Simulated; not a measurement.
# CH6SiTe: results and run times by method

CH6SiTe (SMILES C[TeH]=[SiH2]) has 9 atoms, and is taken here as neutral and with spin multiplicity 1. A run at the r²SCAN-D4/def2-SVP level (88 basis functions) took 1.7 s, on 2 threads of an Arm Neoverse V1. Every run below took under ten seconds.

Neighbour distances include: Si–Te 2.58 Å, C–Te 2.13 Å, Te–H 1.65 Å, Si–H 1.50 to 1.51 Å. Single points, run with an electronic-structure code. Hardware for each run: 2 threads of an Arm Neoverse V1.

| Method | Basis | Energy (hartree) | Wall time | Notes |
| --- | --- | --- | --- | --- |
| r²SCAN-D4 | def2-SVP (88 functions) | −599.07774 | 1.7 s | no search from other starts; core potential |
| HF | STO-3G (47 functions) | −6873.52907 | 0.32 s |  |

No cost ratio is given, since the runs differ in settings.

The r²SCAN-D4/def2-SVP run was launched with `dft run input.yaml --threads 2 --pin off --max-ram 4350MiB --events-out events.jsonl --progress --plain --runs-dir runs`.

Times are wall-clock times, each measured once on a host shared with other jobs, which makes it rough. The times of the program are those of a development build of December 2026. Unless noted, its times include a search for a lower state from other starts. The results hold for the settings shown, and need not be converged.
